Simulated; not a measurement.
# Timings for TaC6N: PBE and r²SCAN

The system is a crystal of composition TaC6N. A run at the r²SCAN level (16 atoms, 12×12×1 k mesh) took 39 s, on 1 thread of an Intel Xeon Platinum 8488C (Sapphire Rapids). Every run below took under a minute.

Cell: 16 atoms, space group P-3m1, edges of 2.592, 2.592 and 33.541 Å, angles of 90°, 90° and 120°, 12.20 Å³ per atom. Single points with forces and stress, run with an electronic-structure code. Settings: a 12×12×1 k mesh; no spin polarisation. Each one ran with 1 thread of an Intel Xeon Platinum 8488C (Sapphire Rapids).

| Method | Basis | Gap (eV) | Pressure (GPa) | Largest force (eV/Å) | Wall time |
| --- | --- | --- | --- | --- | --- |
| PBE | PAW, 420 eV | none | 0.1 | 0.050 | 15 s |
| r²SCAN | PAW, 500 eV | none | −3.1 | 0.585 | 39 s |

No cost ratio is given, since the runs differ in settings.

The r²SCAN run was launched with `dft run input.yaml --threads 1 --pin off --max-ram 2560MiB --backend cpu --events-out ev --progress --plain --runs-dir out`.

Each time is the wall time of a single run on a shared host, where other jobs can slow it. The program was a development build of December 2026, and later builds may differ in speed. Results belong to these settings; their convergence is not shown here.
